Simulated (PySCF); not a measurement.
What CAM-B3LYP and PBE0 cost for C5H8ClF3

C5H8ClF3 (SMILES FCC(F)CC(F)CCl) has 17 atoms, and is taken here as neutral and with spin multiplicity 1. An NMR calculation at the PBE0/pcSseg-1 level (200 basis functions) took 24 s in PySCF, on 1 thread of an AMD EPYC 7R13 (Zen 3). Every run below took under a minute.

Neighbour distances: C–Cl 1.78 Å, C–F 1.37 to 1.38 Å, C–C 1.53 Å, C–H 1.09 to 1.10 Å. NMR calculation, computed with PySCF 2.14.0 (with in-house routines). Settings: pcSseg-1 (200 functions); density fitting; continuum solvent, dichloromethane. PBE0 took 24 s on 1 thread of an AMD EPYC 7R13 (Zen 3). Result: mean C shielding 113.2 ppm, mean H shielding 27.64 ppm, HOMO–LUMO gap 9.42 eV.

Another geometry was used too. Neighbour distances: C–Cl 1.77 Å, C–F 1.37 to 1.38 Å, C–C 1.52 to 1.53 Å, C–H 1.09 to 1.10 Å. Single point, computed with PySCF 2.14.0 (with in-house routines). Settings: pcseg-1 (170 functions); density fitting; continuum solvent, tetrahydrofuran. CAM-B3LYP took 11 s on 1 thread of an AMD EPYC 7R13 (Zen 3). Result: energy −954.80434 hartree, HOMO–LUMO gap 11.92 eV, dipole 0.47 D.

Times are wall-clock times, each measured once on a host shared with other jobs, which makes it rough. The results hold for the settings shown, and need not be converged.
